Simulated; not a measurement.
# Timings for AlSF: PBE, CCSD(T) and more

AlSF has 3 atoms, and is taken here as neutral and with spin multiplicity 3, which need not be its ground state. A run at the CCSD(T)/def2-QZVPP level (197 basis functions) finished in 40 s, on 4 threads of an Arm Neoverse V1. Every run below took under a minute.

Neighbour distances: Al–S 2.00 Å, Al–F 1.63 Å. Single points, computed with an electronic-structure code.

| Method | Basis | Energy (hartree) | Correlation energy (hartree) | Wall time | Hardware | Notes |
| --- | --- | --- | --- | --- | --- | --- |
| LDA | cc-pVDZ (50 functions) | −737.37344 | – | 1.3 s | 1 thread, Arm Neoverse V1 | unrestricted |
| PBE | cc-pVDZ (50 functions) | −740.03696 | – | 2.3 s | 1 thread, Arm Neoverse V1 | unrestricted |
| r²SCAN | cc-pVDZ (50 functions) | −740.34504 | – | 5.5 s | 1 thread, Arm Neoverse V1 | unrestricted |
| HF | cc-pVDZ (50 functions) | −738.88696 | – | 0.90 s | 1 thread, Arm Neoverse V1 | unrestricted |
| B3LYP | cc-pVDZ (50 functions) | −740.47443 | – | 2.3 s | 1 thread, Arm Neoverse V1 | unrestricted |
| PBE0 | cc-pVDZ (50 functions) | −740.09207 | – | 2.2 s | 1 thread, Arm Neoverse V1 | unrestricted |
| ωB97M-V | cc-pVDZ (50 functions) | −740.38403 | – | 9.5 s | 1 thread, Arm Neoverse V1 | unrestricted |
| B2PLYP | cc-pVDZ (50 functions) | −740.11211 | – | 2.8 s | 1 thread, Arm Neoverse V1 | 11 frozen orbitals; unrestricted |
| RPA@PBE | cc-pVDZ (50 functions) | −739.40978 | −0.54924 | 2.9 s | 1 thread, Arm Neoverse V1 | 11 frozen orbitals; unrestricted |
| SC-NEVPT2(4,10) | 6-31G (35 functions) | −738.96058 | – | 20 s | 1 thread, Arm Neoverse V1 | frozen core; restricted open-shell; also forces |
| CCSD(T) | cc-pVDZ (50 functions) | −739.25585 | −0.36890 | 4.8 s | 1 thread, Arm Neoverse V1 | 11 frozen orbitals; unrestricted |
| CCSD(T) | def2-TZVPP (115 functions) | −739.45201 | −0.49276 | 7.0 s | 1 × NVIDIA H100 + 2 threads, AMD EPYC 7R13 (Zen 3) | 11 frozen orbitals; unrestricted |
| CCSD(T) | def2-QZVPP (197 functions) | −739.51832 | −0.53563 | 40 s | 4 threads, Arm Neoverse V1 | 11 frozen orbitals; unrestricted |
| CCSDT(Q) | cc-pVDZ (50 functions) | −739.25776 | −0.37080 | 53 s | 1 thread, Arm Neoverse V1 | 11 frozen orbitals; unrestricted |

No ratio to PBE/cc-pVDZ is drawn for the higher levels, because of different hardware or settings or searches for a lower state. CCSDT(Q)/cc-pVDZ lies 1.91 millihartree below CCSD(T)/cc-pVDZ.

Another geometry was used too. Neighbour distances: Al–S 2.21 Å, Al–F 1.65 Å. Single points, run with an electronic-structure code. Each one ran with 1 thread of an Arm Neoverse V1.

| Method | Basis | Energy (hartree) | Correlation energy (hartree) | Wall time | Notes |
| --- | --- | --- | --- | --- | --- |
| PBE | cc-pVDZ (50 functions) | −740.09219 | – | 3.5 s | unrestricted |
| MP2 | STO-3G (23 functions) | −730.26390 | −0.04344 | 0.69 s | 11 frozen orbitals; restricted open-shell |

No ratio is drawn from the two times, since the runs differ in settings.

The CCSD(T)/def2-QZVPP run was launched with `dft run in.yaml --threads 4 --pin off --events-out ev --progress --plain --max-ram 9574MiB`.

Times are wall-clock times, each measured once on a shared host, where other jobs can slow it. Other jobs may have used the GPU too. The program was a development build of December 2026, and later builds may differ in speed. Unless noted, its times include a search for a lower state from other starts. The results hold for the settings shown, and need not be converged.
